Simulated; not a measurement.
# The cost of calculations on C3H9OPSi

C3H9OPSi (SMILES P[SiH]1CCCO1) has 15 atoms, and is taken here as neutral and with spin multiplicity 1. A run at the CCSD(T)/def2-SVP level (137 basis functions) finished in 13 s, on 4 threads of an Arm Neoverse V2. Every run below took under a minute.

Neighbour distances include: Si–P 2.26 Å, Si–O 1.68 Å, Si–C 1.89 Å, C–O 1.42 Å. Single points, run with an electronic-structure code. Hardware for each run: 4 threads of an Arm Neoverse V2.
- PBE0 (def2-SVPD, 203 functions; also forces): 4.2 s; energy −825.04731 hartree, HOMO–LUMO gap 7.49 eV, dipole 1.76 D
- MP2 (def2-TZVPP, 334 functions; 14 frozen orbitals): 6.0 s; energy −824.54366 hartree, correlation energy −1.02304 hartree
- CCSD(T) (def2-SVP, 137 functions; 14 frozen orbitals): 13 s; energy −823.99109 hartree, correlation energy −0.91792 hartree

No ratio to PBE0/def2-SVPD is drawn for MP2/def2-TZVPP or CCSD(T)/def2-SVP, since the runs differ in settings.

Another geometry was used too. Neighbour distances include: Si–P 2.23 Å, Si–O 1.63 Å, Si–C 1.91 Å, C–O 1.41 Å. Single point, run with an electronic-structure code. Settings: def2-SVP (137 functions); no search from other starts. r²SCAN-D4 took 1.6 s on 4 threads of an Arm Neoverse V2. Result: energy −825.33388 hartree.

The CCSD(T)/def2-SVP run was launched with `dft run input.yaml --threads 4 --pin off --max-ram 7830MiB --events-out events.jsonl --progress --plain --runs-dir runs`.

Times are wall-clock times, each measured once on a shared host, where other jobs can slow it. The times of the program are those of a development build of December 2026. Unless noted, its times include a search for a lower state from other starts. The results hold for the settings shown, and need not be converged.
